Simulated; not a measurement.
# How long does CCSD(T) take for CH4ClF2NSi?

CH4ClF2NSi (SMILES CN[Si](F)(F)Cl) has 10 atoms, and is taken here as neutral and with spin multiplicity 1. A run at the CCSD(T)/def2-TZVPP level (264 basis functions) took 4.3 min, on 4 threads of an Arm Neoverse V2. Every run below took under five minutes.

Neighbour distances include: Si–Cl 2.03 Å, Si–F 1.58 Å, Si–N 1.67 Å, C–N 1.45 Å. Single points, computed with an electronic-structure code. Each one ran with 4 threads of an Arm Neoverse V2.

| Method | Basis | Energy (hartree) | Correlation energy (hartree) | HOMO–LUMO gap (eV) | Dipole (D) | Wall time | Notes |
| --- | --- | --- | --- | --- | --- | --- | --- |
| LDA | def2-TZVPP (264 functions) | −1040.29590 | – | 5.90 | – | 1.2 s |  |
| BLYP-D4 | def2-TZVPP (264 functions) | −1044.98049 | – | 5.88 | – | 1.9 s |  |
| B97M-V | def2-TZVPP (264 functions) | −1044.75358 | – | 6.67 | – | 9.5 s |  |
| r²SCAN-D4 | def2-TZVPP (264 functions) | −1044.83864 | – | 6.87 | 2.83 | 4.7 s | also forces |
| HSE06-D4 | def2-TZVPP (264 functions) | −1044.42969 | – | 7.55 | – | 3.6 s |  |
| LC-ωPBE | def2-TZVPP (264 functions) | −1044.64539 | – | 13.35 | – | 2.6 s |  |
| PBE0-D4 | def2-TZVPP (264 functions) | −1044.45747 | – | 8.33 | – | 3.2 s |  |
| B2PLYP | def2-TZVPP (264 functions) | −1044.59667 | – | – | – | 6.0 s | 14 frozen orbitals |
| MP2 | def2-QZVPP (488 functions) | −1043.67055 | −1.28624 | – | – | 21 s | 14 frozen orbitals |
| RPA@PBE | def2-TZVPP (264 functions) | −1044.12341 | −1.84785 | – | – | 4.9 s | 14 frozen orbitals |
| CCSD(T) | def2-TZVPP (264 functions) | −1043.60701 | −1.25958 | – | – | 4.3 min | 14 frozen orbitals |

At the same numerical settings on the same kind of machine, B2PLYP/def2-TZVPP took about 5.0 times as long as LDA/def2-TZVPP, RPA@PBE/def2-TZVPP about 4.1 times and CCSD(T)/def2-TZVPP about 210 times. No ratio to LDA/def2-TZVPP is drawn for r²SCAN-D4/def2-TZVPP or MP2/def2-QZVPP, since the runs differ in settings.

The CCSD(T)/def2-TZVPP run was launched with `dft run in.yaml --threads 4 --pin off --events-out ev --progress --plain --max-ram 10444MiB`.

Times are wall-clock times, each measured once on a shared host, where other jobs can slow it. The times of the program are those of a development build of December 2026. Unless noted, its times include a search for a lower state from other starts. The results hold for the settings shown, and need not be converged.
